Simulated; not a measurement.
# ZnGeSiH5F at 2 levels of theory: results, times and hardware

ZnGeSiH5F (SMILES [F][GeH+][ZnH-][SiH3]) has 9 atoms, and is taken here as neutral and with spin multiplicity 1. A run at the r²SCAN-D4/def2-SVP level (120 basis functions) finished in 2.2 s, on 2 threads of an Intel Xeon Platinum 8259CL (Cascade Lake). Every run below took under ten seconds.

Neighbour distances include: Zn–Ge 2.62 Å, Zn–Si 2.40 Å, Ge–F 1.81 Å, Ge–H 1.71 Å. Single points, computed with an electronic-structure code. Each run used 2 threads of an Intel Xeon Platinum 8259CL (Cascade Lake).

| Method | Basis | Energy (hartree) | HOMO–LUMO gap (eV) | Wall time | Notes |
| --- | --- | --- | --- | --- | --- |
| r²SCAN-D4 | def2-SVP (120 functions) | −4247.93453 | 2.73 | 2.2 s | no search from other starts |
| HF | STO-3G (55 functions) | −4195.42353 | – | 2.8 s |  |

No cost ratio is given, since the runs differ in settings.

The r²SCAN-D4/def2-SVP run was launched with `dft run input.yaml --threads 2 --pin off --max-ram 4350MiB --events-out events.jsonl --progress --plain --runs-dir runs`.

Each time is the wall time of a single run on a shared host, where other jobs can slow it. The program was a development build of December 2026, and later builds may differ in speed. Unless noted, its times include a search for a lower state from other starts. The results hold for the settings shown, and need not be converged.
